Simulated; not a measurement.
CH5AlSe2 at 4 levels of theory: results, times and hardware

CH5AlSe2 (SMILES [CH3][Al]([SeH])[SeH]) has 9 atoms, and is taken here as neutral and with spin multiplicity 1. A run at the CCSD(T)/def2-SVP level (121 basis functions) finished in 14 s, on 2 threads of an Intel Xeon Platinum 8488C (Sapphire Rapids). Every run below took under a minute.

Neighbour distances: Al–Se 2.32 Å, Al–C 1.95 Å, Se–H 1.47 Å, C–H 1.10 Å. Single points, run with an electronic-structure code. Each run used 2 threads of an Intel Xeon Platinum 8488C (Sapphire Rapids).

Method   Basis                       Energy (hartree)  Correlation energy (hartree)  HOMO–LUMO gap (eV)  Dipole (D)  Wall time  Notes
PBE0     def2-TZVPD (239 functions)  −5086.04458       –                             6.32                0.41        10 s       also forces
MP2      def2-TZVPP (239 functions)  −5083.31799       −0.80219                      –                   –           6.6 s      24 frozen orbitals
CCSD(T)  def2-SVP (121 functions)    −5082.52333       −0.73201                      –                   –           14 s       24 frozen orbitals

No ratio to PBE0/def2-TZVPD is drawn for MP2/def2-TZVPP or CCSD(T)/def2-SVP, since the runs differ in settings.

Another geometry was used too. Neighbour distances: Al–Se 2.33 Å, Al–C 1.98 Å, Se–H 1.44 Å, C–H 1.10 Å. Single point, run with an electronic-structure code. Settings: def2-SVP (121 functions); no search from other starts. r²SCAN-D4 took 2.9 s on 2 threads of an Intel Xeon Platinum 8488C (Sapphire Rapids). Result: energy −5085.99756 hartree.

The CCSD(T)/def2-SVP run was launched with:
    dft run input.yaml --threads 2 --pin off --max-ram 4350MiB --events-out events.jsonl --progress --plain --runs-dir runs

Times are wall-clock times, each measured once on a shared host, where other jobs can slow it. The times of the program are those of a development build of December 2026. Unless noted, its times include a search for a lower state from other starts. Results belong to these settings; their convergence is not shown here.
